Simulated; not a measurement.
What PBE and HSE06 cost for K8Ta8HO24

The system is a supercell of composition K8Ta8HO24 with a charge of −1 per cell. A run at the HSE06 level (41 atoms, 1×1×1 shifted k mesh) finished in 57 s, on 8 threads of an Intel Xeon Platinum 8375C (Ice Lake).

Cell: 41 atoms, edges of 8.046 Å, angles of 90°, 12.71 Å³ per atom. Single points with forces, computed with an electronic-structure code. Settings: no spin polarisation. Each run used 8 threads of an Intel Xeon Platinum 8375C (Ice Lake).

Method  Basis                         k mesh         Gap (eV)  Largest force (eV/Å)  Wall time
PBE     PAW (an earlier set), 420 eV  2×2×2 shifted  1.16      0.177                 8.9 s
r²SCAN  PAW (an earlier set), 500 eV  1×1×1 shifted  1.68      0.313                 7.5 s
HSE06   PAW (an earlier set), 420 eV  1×1×1 shifted  2.50      0.519                 57 s

No ratio to PBE is drawn for r²SCAN or HSE06, since the runs differ in settings.

The HSE06 run was launched with:
    dft run input.yaml --threads 8 --pin off --max-ram 18841MiB --backend cpu --events-out ev --progress --plain --runs-dir out

Each time is the wall time of a single run on a host shared with other jobs, which makes it rough. The program was a development build of December 2026, and later builds may differ in speed. Gaps lie between the cell's highest filled and lowest empty level on the k mesh. The 1×1×1 mesh is coarse, and a denser one would cost more. The results hold for the settings shown, and need not be converged.
